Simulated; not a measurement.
# How long does r²SCAN take for CH3BSi?

CH3BSi has 6 atoms, and is taken here with a charge of +1 and with spin multiplicity 2. A run at the r²SCAN-D4/def2-SVP level (61 basis functions) needed 3.0 s, on 1 thread of an Arm Neoverse V1. Every run below took under ten seconds.

Neighbour distances: Si–C 1.84 Å, B–C 1.49 Å, C–H 1.09 Å, B–H 1.17 Å. Single points, run with an electronic-structure code. Settings: unrestricted. Each run used 1 thread of an Arm Neoverse V1.

| Method | Basis | Energy (hartree) | Wall time | Notes |
| --- | --- | --- | --- | --- |
| r²SCAN-D4 | def2-SVP (61 functions) | −353.61836 | 3.0 s | no search from other starts |
| HF | STO-3G (22 functions) | −348.84560 | 0.18 s |  |

No ratio is drawn from the two times, since the runs differ in settings.

The r²SCAN-D4/def2-SVP run was launched with `dft run input.yaml --threads 1 --pin off --max-ram 2610MiB --events-out events.jsonl --progress --plain --runs-dir runs`.

Times are wall-clock times, each measured once on a shared host, where other jobs can slow it. The times of the program are those of a development build of December 2026. Unless noted, its times include a search for a lower state from other starts. Results belong to these settings; their convergence is not shown here.
